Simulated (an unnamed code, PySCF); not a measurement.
# What r²SCAN and CCSD(T) cost for C4H4F3P

C4H4F3P (SMILES C=CP=CC(F)(F)F) has 12 atoms, and is taken here as neutral and with spin multiplicity 1. A run at the CCSD(T)/def2-SVP level (136 basis functions) took 31 s in the unnamed code, on 4 threads of an Arm Neoverse V1.

Neighbour distances: C–P 1.68 to 1.81 Å, C–F 1.34 to 1.35 Å, C–C 1.35 to 1.49 Å, C–H 1.09 to 1.10 Å. Single points, computed with the unnamed code. Each one ran with 4 threads of an Arm Neoverse V1.

| Method | Basis | Energy (hartree) | Correlation energy (hartree) | Wall time | Notes |
| --- | --- | --- | --- | --- | --- |
| MP2 | def2-TZVPP (315 functions) | −794.53176 | −1.52175 | 9.0 s | 12 frozen orbitals |
| CCSD(T) | def2-SVP (136 functions) | −793.61692 | −1.27392 | 31 s | 12 frozen orbitals |

No cost ratio is given, since the runs differ in settings.

Another geometry was used too. Neighbour distances: C–P 1.67 to 1.83 Å, C–F 1.40 to 1.48 Å, C–C 1.34 to 1.46 Å, C–H 1.08 to 1.10 Å. TDDFT calculation with polarisability and fields on a grid, run with PySCF 2.14.0 (with in-house routines). Settings: def2-SVPD (205 functions); density fitting; ωB97X-D (5 singlets and 2 triplets). Result: lowest singlet excitation 3.88 eV, HOMO–LUMO gap 8.11 eV.

Another geometry was used too. Neighbour distances: C–P 1.67 to 1.82 Å, C–F 1.34 to 1.35 Å, C–C 1.32 to 1.48 Å, C–H 1.08 Å. Single point, run with the unnamed code. Settings: def2-SVP (136 functions); no search from other starts. r²SCAN-D4 took 2.0 s on 4 threads of an Arm Neoverse V1. Result: energy −794.96875 hartree.

The CCSD(T)/def2-SVP run was launched with `dft run input.yaml --threads 4 --pin off --max-ram 7830MiB --events-out events.jsonl --progress --plain --runs-dir runs`.

Each time is the wall time of a single run on a shared host, where other jobs can slow it. The unnamed code was a development build of December 2026, and later builds may differ in speed. Unless noted, its times include a search for a lower state from other starts. The results hold for the settings shown, and need not be converged.
